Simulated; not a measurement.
# What r²SCAN and PBE0 cost for C3H8GeO

C3H8GeO (SMILES CC1O[CH]1[GeH3]) has 13 atoms, and is taken here as neutral and with spin multiplicity 3, which need not be its ground state. A run at the PBE0/def2-SVPD level (185 basis functions) needed 46 s, on 2 threads of an Intel Xeon Platinum 8375C (Ice Lake). Every run below took under a minute.

Neighbour distances include: Ge–C 1.96 Å, C–O 1.41 to 1.42 Å, C–C 1.47 to 1.50 Å, Ge–H 1.54 Å. Single point, computed with an electronic-structure code. Settings: def2-SVPD (185 functions); unrestricted. PBE0 took 46 s on 2 threads of an Intel Xeon Platinum 8375C (Ice Lake). Result: energy −2270.18075 hartree.

Another geometry was used too. Neighbour distances include: Ge–C 1.96 Å, C–O 1.39 to 1.41 Å, C–C 1.47 to 1.51 Å, Ge–H 1.49 to 1.50 Å. Single point, computed with an electronic-structure code. Settings: def2-SVP (128 functions); unrestricted; no search from other starts. r²SCAN-D4 took 6.3 s on 2 threads of an Intel Xeon Platinum 8375C (Ice Lake). Result: energy −2270.52261 hartree.

The PBE0/def2-SVPD run was launched with `dft run input.yaml --threads 2 --pin off --max-ram 5220MiB --events-out events.jsonl --progress --plain --runs-dir runs`.

Times are wall-clock times, each measured once on a shared host, where other jobs can slow it. The program was a development build of December 2026, and later builds may differ in speed. Unless noted, its times include a search for a lower state from other starts. Results belong to these settings; their convergence is not shown here.
